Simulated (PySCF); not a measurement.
# How long does B3LYP take for C4H5NO2?

C4H5NO2 (SMILES COc1ccon1) has 12 atoms, and is taken here as neutral and with spin multiplicity 1. A TDDFT calculation at the B3LYP/def2-SVPD level (186 basis functions) needed 19 s in PySCF, on 1 thread of an Arm Neoverse V2.

Neighbour distances include: N–O 1.36 Å, C–O 1.33 to 1.42 Å, C–N 1.31 Å, C–C 1.36 to 1.43 Å. TDDFT calculations with polarisability, computed with PySCF 2.14.0 (with in-house routines). Settings: def2-SVPD (186 functions); density fitting. Each one ran with 1 thread of an Arm Neoverse V2.

| Method | Lowest singlet excitation (eV) | HOMO–LUMO gap (eV) | Wall time | Notes |
| --- | --- | --- | --- | --- |
| B3LYP | 6.17 | 6.73 | 19 s | 1 singlet and 5 triplets |
| PBE0 | 6.33 | 7.21 | 19 s | 6 singlets and 2 triplets |

No ratio is drawn from the two times, since the runs differ in settings.

Times are wall-clock times, each measured once on a shared host, where other jobs can slow it. Results belong to these settings; their convergence is not shown here.
